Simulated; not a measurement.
The cost of calculations on CHAlN

CHAlN (SMILES [C-]#[N+][AlH+]) has 4 atoms, and is taken here with a charge of +1 and with spin multiplicity 1. A run at the CCSD(T)/def2-TZVPP level (118 basis functions) needed 8.4 s, on 1 thread of an Intel Xeon at 2.5 GHz (Skylake/Cascade Lake).

Neighbour distances: Al–N 1.72 Å, C–N 1.19 Å, Al–H 1.54 Å. Single points, run with an electronic-structure code. Hardware for each run: 1 thread of an Intel Xeon at 2.5 GHz (Skylake/Cascade Lake).

Method   Basis                       Energy (hartree)  Correlation energy (hartree)  HOMO–LUMO gap (eV)  Wall time  Notes
PBE0     def2-TZVPD (126 functions)  −335.35444        –                             6.17                5.1 s      also forces
CCSD(T)  def2-TZVPP (118 functions)  −334.96474        −0.39459                      –                   8.4 s      7 frozen orbitals

No ratio is drawn from the two times, since the runs differ in settings.

Another geometry was used too. Neighbour distances: Al–N 1.77 Å, C–N 1.18 Å, Al–H 1.53 Å. Single point, computed with an electronic-structure code. Settings: def2-SVP (51 functions); no search from other starts. r²SCAN-D4 took 1.6 s on 1 thread of an Intel Xeon at 2.5 GHz (Skylake/Cascade Lake). Result: energy −335.30627 hartree.

The CCSD(T)/def2-TZVPP run was launched with:
    dft run input.yaml --threads 1 --pin off --max-ram 2610MiB --events-out events.jsonl --progress --plain --runs-dir runs

Each time is the wall time of a single run on a shared host, where other jobs can slow it. The times of the program are those of a development build of December 2026. Unless noted, its times include a search for a lower state from other starts. Results belong to these settings; their convergence is not shown here.
